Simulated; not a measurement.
# Timings for C2H5FO2Si: PBE, CCSD(T) and more

C2H5FO2Si (SMILES O=COC(F)[SiH3]) has 11 atoms, and is taken here as neutral and with spin multiplicity 1. A run at the CCSD(T)/def2-TZVPP level (267 basis functions) needed 5.2 min, on 4 threads of an Arm Neoverse V1.

Neighbour distances include: Si–C 1.91 Å, C–F 1.38 Å, C–O 1.19 to 1.41 Å, Si–H 1.48 Å. Single points, computed with an electronic-structure code. Each run used 4 threads of an Arm Neoverse V1.

| Method | Basis | Energy (hartree) | Correlation energy (hartree) | HOMO–LUMO gap (eV) | Dipole (D) | Wall time | Notes |
| --- | --- | --- | --- | --- | --- | --- | --- |
| PBE-D4 | def2-TZVPP (267 functions) | −618.64415 | – | 5.38 | 2.05 | 2.9 s | also forces |
| r²SCAN-D4 | def2-TZVPP (267 functions) | −618.95309 | – | 5.99 | 2.17 | 6.0 s | also forces |
| B3LYP-D4 | def2-TZVPP (267 functions) | −619.17555 | – | 7.65 | 2.25 | 5.5 s | also forces |
| PBE0-D4 | def2-TZVPP (267 functions) | −618.67169 | – | 8.19 | – | 3.6 s |  |
| ωB97X-V | def2-TZVPP (267 functions) | −618.98668 | – | 13.06 | – | 9.0 s |  |
| B2PLYP | def2-TZVPP (267 functions) | −618.79940 | – | – | – | 6.5 s | 10 frozen orbitals |
| MP2 | def2-QZVPP (505 functions) | −618.15332 | −1.24692 | – | – | 29 s | 10 frozen orbitals |
| CCSD(T) | def2-TZVPP (267 functions) | −618.11573 | −1.23294 | – | – | 5.2 min | 10 frozen orbitals |

On like hardware and at like settings, r²SCAN-D4/def2-TZVPP took about 2.1 times as long as PBE-D4/def2-TZVPP, and B3LYP-D4/def2-TZVPP about 1.9 times. No ratio to PBE-D4/def2-TZVPP is drawn for the other higher levels, since the runs differ in settings.

The CCSD(T)/def2-TZVPP run was launched with `dft run in.yaml --threads 4 --pin off --events-out ev --progress --plain --max-ram 10444MiB`.

Times are wall-clock times, each measured once on a host shared with other jobs, which makes it rough. The times of the program are those of a development build of December 2026. Unless noted, its times include a search for a lower state from other starts. Results belong to these settings; their convergence is not shown here.
